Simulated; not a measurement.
# CH3GaO: results and run times by method

CH3GaO has 6 atoms, and is taken here as neutral and with spin multiplicity 1. A run at the CCSD(T)/def2-TZVPP level (152 basis functions) took 21 s, on 2 threads of an AMD EPYC 7R32. Every run below took under a minute.

Neighbour distances: Ga–O 1.78 Å, C–O 1.39 Å, C–H 1.10 Å. Single points, run with an electronic-structure code. Each one ran with 2 threads of an AMD EPYC 7R32.

| Method | Basis | Energy (hartree) | Correlation energy (hartree) | HOMO–LUMO gap (eV) | Dipole (D) | Wall time | Notes |
| --- | --- | --- | --- | --- | --- | --- | --- |
| BLYP-D4 | def2-TZVPP (152 functions) | −2040.11360 | – | 4.69 | – | 1.2 s |  |
| revPBE-D4 | def2-TZVPP (152 functions) | −2039.89318 | – | 4.75 | – | 1.2 s |  |
| B97M-V | def2-TZVPP (152 functions) | −2039.66050 | – | 5.03 | – | 4.5 s |  |
| r²SCAN-D4 | def2-TZVPP (152 functions) | −2039.98086 | – | 5.22 | 0.29 | 2.5 s | also forces |
| HSE06-D4 | def2-TZVPP (152 functions) | −2039.66730 | – | 5.77 | – | 1.9 s |  |
| PBE0-D4 | def2-TZVPP (152 functions) | −2039.67379 | – | 6.54 | – | 1.7 s |  |
| ωB97X-V | def2-TZVPP (152 functions) | −2039.83684 | – | 10.61 | – | 4.1 s |  |
| PBE-QIDH | def2-TZVPP (152 functions) | −2039.31180 | – | – | – | 2.8 s | 11 frozen orbitals |
| MP2 | def2-QZVPP (293 functions) | −2038.73524 | −0.89416 | – | – | 10 s | 11 frozen orbitals |
| RPA@PBE | def2-TZVPP (152 functions) | −2038.71442 | −0.97153 | – | – | 2.8 s | 11 frozen orbitals |
| CCSD(T) | def2-TZVPP (152 functions) | −2038.44754 | −0.65236 | – | – | 21 s | 11 frozen orbitals |

At the same numerical settings on the same kind of machine, PBE-QIDH/def2-TZVPP took about 2.2 times as long as BLYP-D4/def2-TZVPP, RPA@PBE/def2-TZVPP about 2.2 times and CCSD(T)/def2-TZVPP about 16 times. No ratio to BLYP-D4/def2-TZVPP is drawn for r²SCAN-D4/def2-TZVPP or MP2/def2-QZVPP, since the runs differ in settings.

The CCSD(T)/def2-TZVPP run was launched with `dft run in.yaml --threads 2 --pin off --events-out ev --progress --plain --max-ram 4352MiB`.

Each time is the wall time of a single run on a host shared with other jobs, which makes it rough. The program was a development build of December 2026, and later builds may differ in speed. Unless noted, its times include a search for a lower state from other starts. Results belong to these settings; their convergence is not shown here.
